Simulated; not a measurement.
# How long does PBE0 take for HfH4SeO3?

HfH4SeO3 has 9 atoms, and is taken here as neutral and with spin multiplicity 1. A geometry optimisation at the PBE0-D4/def2-TZVP level (205 basis functions) finished in 3.2 min, on 4 threads of an Arm Neoverse V2.

Neighbour distances at the start include: Hf–Se 2.46 Å, Hf–O 1.86 Å, Hf–H 2.45 to 2.49 Å, Se–H 1.44 Å. Geometry optimisation, run with an electronic-structure code. Settings: def2-TZVP (205 functions); core potential. PBE0-D4 took 3.2 min on 4 threads of an Arm Neoverse V2. Result: energy −2677.47771 hartree, dipole 3.59 D.

Another geometry was used too. Neighbour distances include: Hf–Se 2.47 Å, Hf–O 1.86 Å, Hf–H 2.43 to 2.47 Å, Se–H 1.43 Å. Single point, run with an electronic-structure code. Settings: def2-SVP (126 functions); no search from other starts; core potential. r²SCAN-D4 took 4.2 s on 2 threads of an Arm Neoverse V2. Result: energy −2677.29596 hartree, HOMO–LUMO gap 4.95 eV.

The PBE0-D4/def2-TZVP run was launched with `dft run in.yaml --threads 4 --pin off --events-out ev --progress --plain --max-ram 11315MiB`.

Times are wall-clock times, each measured once on a shared host, where other jobs can slow it. The program was a development build of December 2026, and later builds may differ in speed. Unless noted, its times include a search for a lower state from other starts. The results hold for the settings shown, and need not be converged.
